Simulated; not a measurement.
# The cost of calculations on MoBr2

The system is a crystal of composition MoBr2. A run at the r²SCAN level (6 atoms, 6×10×4 k mesh) needed 9.2 min, on 1 thread of an Intel Xeon at 2.7 GHz.

Cell: 6 atoms, space group P2_1/m, edges of 6.322, 3.368 and 7.850 Å, angles of 90°, 104.1° and 90°, 27.01 Å³ per atom. Single points with forces, stress, bands on a path, DOS, Bader charges and populations, run with an electronic-structure code. Settings: a 6×10×4 k mesh; spin-polarised. Each one ran with 1 thread of an Intel Xeon at 2.7 GHz.
- PBE (plane waves to 420 eV with PAW; started from an earlier run; also fields on a grid): 4.7 min; no gap, pressure 0.0 GPa, largest force 0.001 eV/Å, net moment 1.08 μB
- r²SCAN (plane waves to 500 eV with PAW): 9.2 min; no gap, pressure −0.3 GPa, largest force 0.175 eV/Å, net moment 1.31 μB

No cost ratio is given, since the runs differ in settings.

The r²SCAN run was launched with `dft run input.yaml --threads 1 --pin off --max-ram 2560MiB --backend cpu --events-out ev --progress --plain --runs-dir out`.

Each time is the wall time of a single run on a host shared with other jobs, which makes it rough. The times of the program are those of a development build of December 2026. With spin, its times can include a search for a lower state. Some runs may not have reached the lowest state. Results belong to these settings; their convergence is not shown here.
